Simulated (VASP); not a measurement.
# Timings for Be2Zn3Te3: PBE and r²SCAN

The system is a crystal of composition Be2Zn3Te3. A run at the r²SCAN level (8 atoms, 8×8×4 k mesh) finished in 42 min in VASP, with 1 MPI rank on an Intel Xeon.

Cell: 8 atoms, space group Cmmm, edges of 4.904, 4.904 and 10.537 Å, angles of 90°, 90° and 113.2°, 29.12 Å³ per atom. Single points with forces, stress and fields on a grid, run with VASP 6.6.1. Settings: an 8×8×4 k mesh; no spin polarisation.

| Method | Basis | Gap (eV) | Pressure (GPa) | Largest force (eV/Å) | Wall time | Hardware |
| --- | --- | --- | --- | --- | --- | --- |
| PBE | PAW (Be, Te, Zn), 600 eV | none | 0.1 | 0.038 | 9.4 min | 1 MPI rank, AMD EPYC (Zen 5) |
| r²SCAN | PAW (Be, Te, Zn), 660 eV | none | −0.8 | 0.102 | 42 min | 1 MPI rank, Intel Xeon |

No ratio is drawn from the two times, since the runs differ in hardware and settings. The time of r²SCAN includes a first step with PBE, which took 13 min.

Each step of the r²SCAN run was launched with `mpirun -np 1 vasp_std > vasp.out`.

Each time is the wall time of a single run on a host shared with other jobs, which makes it rough. Results belong to these settings; their convergence is not shown here.
